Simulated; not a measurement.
LiBF4: results and run times by method

LiBF4 (SMILES F[B-](F)(F)F.[Li+]) has 6 atoms, and is taken here as neutral and with spin multiplicity 1. A run at the CCSD(T)/def2-TZVPPD level (219 basis functions) needed 29 s, on 4 threads of an Arm Neoverse V2.

Neighbour distances: B–F 1.35 to 1.47 Å. No bond of normal length joins Li and BF4, which come within 2.51 Å. Single points, run with an electronic-structure code. Settings: def2-TZVPPD (219 functions). Each one ran with 4 threads of an Arm Neoverse V2.

Method     Energy (hartree)  Correlation energy (hartree)  HOMO–LUMO gap (eV)  Wall time  Notes
PBE-D4     −431.75753        –                             –                   1.2 s
r²SCAN-D4  −432.01967        –                             –                   2.4 s
B3LYP-D4   −432.21451        –                             –                   1.7 s
PBE0-D4    −431.76490        –                             7.19                1.6 s
ωB97M-V    −432.09454        –                             –                   4.8 s
CCSD(T)    −431.53954        −1.19183                      –                   29 s       5 frozen orbitals

On like hardware and at like settings, r²SCAN-D4 took about 1.9 times as long as PBE-D4, ωB97M-V about 3.8 times and CCSD(T) about 23 times.

The CCSD(T) run was launched with:
    dft run in.yaml --threads 4 --pin off --events-out ev --progress --plain --max-ram 9574MiB

Times are wall-clock times, each measured once on a shared host, where other jobs can slow it. The times of the program are those of a development build of December 2026. Unless noted, its times include a search for a lower state from other starts. The results hold for the settings shown, and need not be converged.
